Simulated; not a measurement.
# How long does CCSD(T) take for CH4NSi?

CH4NSi has 7 atoms, and is taken here with a charge of −1 and with spin multiplicity 1. A run at the CCSD(T)/def2-TZVPPD level (190 basis functions) took 35 s, on 2 threads of a virtual AMD Turin. Every run below took under a minute.

Neighbour distances: Si–C 1.93 Å, C–N 1.24 Å, Si–H 1.50 to 1.54 Å, C–H 1.13 Å. Single points, run with an electronic-structure code. Settings: def2-TZVPPD (190 functions). Each one ran with 2 threads of a virtual AMD Turin.

| Method | Energy (hartree) | Correlation energy (hartree) | HOMO–LUMO gap (eV) | Wall time | Notes |
| --- | --- | --- | --- | --- | --- |
| PBE-D4 | −384.49163 | – | – | 2.2 s |  |
| r²SCAN-D4 | −384.66933 | – | – | 3.9 s |  |
| B3LYP-D4 | −384.79079 | – | – | 2.3 s |  |
| PBE0-D4 | −384.51538 | – | 3.32 | 2.6 s |  |
| ωB97M-V | −384.68440 | – | – | 6.5 s |  |
| CCSD(T) | −384.10949 | −0.56617 | – | 35 s | 7 frozen orbitals |

At the same numerical settings on the same kind of machine, r²SCAN-D4 took about 1.8 times as long as PBE-D4, ωB97M-V about 3.0 times and CCSD(T) about 16 times. The highest filled level lies above zero in at least one run, where the extra charge is then held only by the finite basis.

The CCSD(T) run was launched with `dft run in.yaml --threads 2 --pin off --events-out ev --progress --plain --max-ram 4352MiB`.

Each time is the wall time of a single run on a host shared with other jobs, which makes it rough. The program was a development build of December 2026, and later builds may differ in speed. Unless noted, its times include a search for a lower state from other starts. The results hold for the settings shown, and need not be converged.
